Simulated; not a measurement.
# What HF and r²SCAN cost for C3H4CaF2

C3H4CaF2 (SMILES CC=[C](F)[Ca][F]) has 10 atoms, and is taken here as neutral and with spin multiplicity 1. A run at the r²SCAN-D4/def2-SVP level (114 basis functions) needed 3.3 s, on 2 threads of an Arm Neoverse V1. Every run below took under ten seconds.

Neighbour distances include: Ca–F 1.86 Å, Ca–C 2.26 Å, C–F 1.38 Å, C–C 1.32 to 1.49 Å. Single points, run with an electronic-structure code. Each run used 2 threads of an Arm Neoverse V1.

| Method | Basis | Energy (hartree) | Wall time | Notes |
| --- | --- | --- | --- | --- |
| r²SCAN-D4 | def2-SVP (114 functions) | −993.50748 | 3.3 s | no search from other starts |
| HF | STO-3G (42 functions) | −980.39455 | 0.24 s |  |

No ratio is drawn from the two times, since the runs differ in settings.

The r²SCAN-D4/def2-SVP run was launched with `dft run input.yaml --threads 2 --pin off --max-ram 4350MiB --events-out events.jsonl --progress --plain --runs-dir runs`.

Times are wall-clock times, each measured once on a shared host, where other jobs can slow it. The program was a development build of December 2026, and later builds may differ in speed. Unless noted, its times include a search for a lower state from other starts. The results hold for the settings shown, and need not be converged.
